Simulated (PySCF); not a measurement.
C3H6N2O3SSi at 2 levels of theory: results, times and hardware

C3H6N2O3SSi (SMILES O=S(=O)(O)c1cncn1[SiH3]) has 16 atoms, and is taken here as neutral and with spin multiplicity 1. An NMR calculation at the PBE0/pcSseg-1 level (214 basis functions) took 50 s in PySCF, on 1 thread of an Arm Neoverse V1. Every run below took under five minutes.

Neighbour distances include: S–O 1.45 to 1.62 Å, C–S 1.73 Å, Si–N 1.81 Å, C–N 1.31 to 1.38 Å. NMR calculations, run with PySCF 2.14.0 (with in-house routines). Settings: pcSseg-1 (214 functions); density fitting. Each run used 1 thread of an Arm Neoverse V1.

Method  Mean C shielding (ppm)  Mean H shielding (ppm)  HOMO–LUMO gap (eV)  Wall time  Notes
KT3     52.1                    25.67                   4.64                62 s
PBE0    41.7                    25.44                   6.63                50 s       also field gradients

No cost ratio is given, since the runs differ in settings.

Times are wall-clock times, each measured once on a host shared with other jobs, which makes it rough. The results hold for the settings shown, and need not be converged.
